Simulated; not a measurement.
# How long does CCSD(T) take for CH5AlNO?

CH5AlNO (SMILES C[O][Al][NH2]) has 9 atoms, and is taken here as neutral and with spin multiplicity 2. A run at the CCSD(T)/def2-TZVPP level (205 basis functions) needed 2.2 min, on 4 threads of an Arm Neoverse V2.

Neighbour distances include: Al–O 1.69 Å, Al–N 1.77 Å, C–O 1.39 Å, N–H 1.01 Å. Single points, computed with an electronic-structure code. Settings: unrestricted. Hardware for each run: 4 threads of an Arm Neoverse V2.

| Method | Basis | Energy (hartree) | Correlation energy (hartree) | Dipole (D) | Wall time | Notes |
| --- | --- | --- | --- | --- | --- | --- |
| LDA | def2-TZVPP (205 functions) | −411.21238 | – | – | 1.0 s |  |
| revPBE-D4 | def2-TZVPP (205 functions) | −413.54681 | – | – | 1.8 s |  |
| B97M-V | def2-TZVPP (205 functions) | −413.54263 | – | – | 8.0 s |  |
| r²SCAN-D4 | def2-TZVPP (205 functions) | −413.52265 | – | 0.34 | 4.6 s | also forces |
| CAM-B3LYP-D4 | def2-TZVPP (205 functions) | −413.58031 | – | – | 2.9 s |  |
| HSE06-D4 | def2-TZVPP (205 functions) | −413.31873 | – | – | 2.6 s |  |
| PBE0-D4 | def2-TZVPP (205 functions) | −413.33385 | – | – | 2.4 s |  |
| PBE-QIDH | def2-TZVPP (205 functions) | −413.21811 | – | – | 3.8 s | 8 frozen orbitals |
| MP2 | def2-QZVPP (391 functions) | −412.89420 | −0.73420 | – | 12 s | 8 frozen orbitals |
| RPA@PBE | def2-TZVPP (205 functions) | −413.21211 | −1.11644 | – | 3.9 s | 8 frozen orbitals |
| CCSD(T) | def2-TZVPP (205 functions) | −412.87909 | −0.73534 | – | 2.2 min | 8 frozen orbitals |

No ratio to LDA/def2-TZVPP is drawn for the higher levels, because of different settings or searches for a lower state.

The CCSD(T)/def2-TZVPP run was launched with `dft run in.yaml --threads 4 --pin off --events-out ev --progress --plain --max-ram 10444MiB`.

Times are wall-clock times, each measured once on a host shared with other jobs, which makes it rough. The times of the program are those of a development build of December 2026. Unless noted, its times include a search for a lower state from other starts. Results belong to these settings; their convergence is not shown here.
